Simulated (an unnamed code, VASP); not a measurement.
Cu8SO3 at 2 levels of theory: results, times and hardware

The system is a crystal of composition Cu8SO3. A relaxation of cell and atoms at the r²SCAN+U level (12 atoms, 6×6×6 k mesh) took 3.2 min in the unnamed code, on 2 threads of an Arm Neoverse V2.

Starting cell: 12 atoms, space group F-43m, edges of 6.278 Å, angles of 60°, 14.58 Å³ per atom. Relaxation of cell and atoms, run with the unnamed code. Further output: fields on a grid. Settings: plane waves to 500 eV with PAW; a 6×6×6 k mesh; no spin polarisation. r²SCAN+U (U = 4 eV on Cu) took 3.2 min on 2 threads of an Arm Neoverse V2. Result: relaxed volume 14.65 Å³/atom, gap 1.33 eV.

Another cell: 12 atoms, space group F-43m, edges of 6.370 Å, angles of 60°, 15.23 Å³ per atom. Single point with forces, stress and fields on a grid, computed with VASP 6.6.1. Settings: plane waves to 600 eV with PAW (Cu, O, S); a 6×6×6 k mesh; no spin polarisation; PBE+U (U = 4 eV on Cu). Result: gap 0.87 eV, pressure −2.0 GPa, largest force 0.062 eV/Å.

The r²SCAN+U run was launched with:
    dft run input.yaml --threads 2 --pin off --max-ram 5120MiB --backend cpu --events-out ev --progress --plain --runs-dir out

Each time is the wall time of a single run on a host shared with other jobs, which makes it rough. The times of the unnamed code are those of a development build of December 2026. Gaps are read on the k mesh, which can miss the band edges. Results belong to these settings; their convergence is not shown here.
